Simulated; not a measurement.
# Timings for SrGa11O18: PBE, HSE06 and more

The system is a supercell of composition SrGa11O18 with a charge of −1 per cell. A run at the HSE06 level (30 atoms, 1×1×1 shifted k mesh) took 8.9 s, on 8 threads of an AMD EPYC 9R45 (Zen 5), building on an earlier run. Every run below took under ten seconds.

Cell: 30 atoms, edges of 9.250, 5.877 and 6.416 Å, angles of 103.3°, 103.9° and 90°, 10.96 Å³ per atom. Single points with forces, computed with an electronic-structure code. Settings: a 1×1×1 shifted k mesh; no spin polarisation. Each one ran with 8 threads of an AMD EPYC 9R45 (Zen 5).

| Method | Basis | Gap (eV) | Largest force (eV/Å) | Wall time | Notes |
| --- | --- | --- | --- | --- | --- |
| PBE | PAW (an earlier set), 550 eV | 4.24 | 0.012 | 1.6 s |  |
| r²SCAN | PAW (an earlier set), 500 eV | 4.85 | 0.387 | 1.9 s |  |
| HSE06 | PAW (an earlier set), 420 eV | 6.11 | 0.379 | 8.9 s | started from an earlier run; also populations and analysis of states |

No ratio to PBE is drawn for r²SCAN or HSE06, since the runs differ in settings. At one k point in this cell, the results of HSE06 may be off.

The HSE06 run was launched with `dft run input.yaml --threads 8 --pin off --max-ram 18841MiB --backend cpu --events-out ev --progress --plain --runs-dir out`.

Times are wall-clock times, each measured once on a shared host, where other jobs can slow it. The program was a development build of December 2026, and later builds may differ in speed. Gaps lie between the cell's highest filled and lowest empty level on the k mesh. The 1×1×1 mesh is coarse, and a denser one would cost more. Results belong to these settings; their convergence is not shown here.
